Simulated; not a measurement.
# The cost of calculations on C4H7AlS

C4H7AlS has 13 atoms, and is taken here as neutral and with spin multiplicity 1. A run at the r²SCAN-D4/def2-SVP level (127 basis functions) needed 9.4 s, on 2 threads of an Intel Xeon at 2.5 GHz (Skylake/Cascade Lake). Every run below took under ten seconds.

Neighbour distances include: Al–S 2.45 Å, C–S 1.89 Å, Al–C 2.00 to 2.01 Å, C–C 1.20 to 1.45 Å. Single points, run with an electronic-structure code. Hardware for each run: 2 threads of an Intel Xeon at 2.5 GHz (Skylake/Cascade Lake).
- r²SCAN-D4 (def2-SVP, 127 functions; no search from other starts): 9.4 s; energy −796.72155 hartree, HOMO–LUMO gap 5.51 eV
- HF (STO-3G, 45 functions): 2.8 s; energy −785.80534 hartree

No cost ratio is given, since the runs differ in settings. A busy host probably lengthened the run of HF/STO-3G.

The r²SCAN-D4/def2-SVP run was launched with `dft run input.yaml --threads 2 --pin off --max-ram 5220MiB --events-out events.jsonl --progress --plain --runs-dir runs`.

Times are wall-clock times, each measured once on a host shared with other jobs, which makes it rough. The times of the program are those of a development build of December 2026. Unless noted, its times include a search for a lower state from other starts. Results belong to these settings; their convergence is not shown here.
